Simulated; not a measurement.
# InAlHF2: results and run times by method

InAlHF2 has 5 atoms, and is taken here as neutral and with spin multiplicity 2. A run at the CCSD(T)/def2-SVP level (77 basis functions) took 36 s, on 1 thread of an Arm Neoverse N1. Every run below took under a minute.

Neighbour distances: In–Al 3.23 Å, In–F 2.29 Å, Al–F 1.81 Å, Al–H 1.61 Å. Single points, computed with an electronic-structure code. Settings: unrestricted; core potential. Each run used 1 thread of an Arm Neoverse N1.

| Method | Basis | Energy (hartree) | Correlation energy (hartree) | Dipole (D) | Wall time | Notes |
| --- | --- | --- | --- | --- | --- | --- |
| PBE0 | def2-TZVPD (188 functions) | −632.78824 | – | 4.53 | 29 s | also forces |
| MP2 | def2-TZVPP (168 functions) | −631.68580 | −0.84072 | – | 20 s | 11 frozen orbitals |
| CCSD(T) | def2-SVP (77 functions) | −631.03092 | −0.52541 | – | 36 s | 11 frozen orbitals |

No ratio to PBE0/def2-TZVPD is drawn for MP2/def2-TZVPP or CCSD(T)/def2-SVP, since the runs differ in settings.

The CCSD(T)/def2-SVP run was launched with `dft run input.yaml --threads 1 --pin off --max-ram 2610MiB --events-out events.jsonl --progress --plain --runs-dir runs`.

Each time is the wall time of a single run on a shared host, where other jobs can slow it. The program was a development build of December 2026, and later builds may differ in speed. Unless noted, its times include a search for a lower state from other starts. The results hold for the settings shown, and need not be converged.
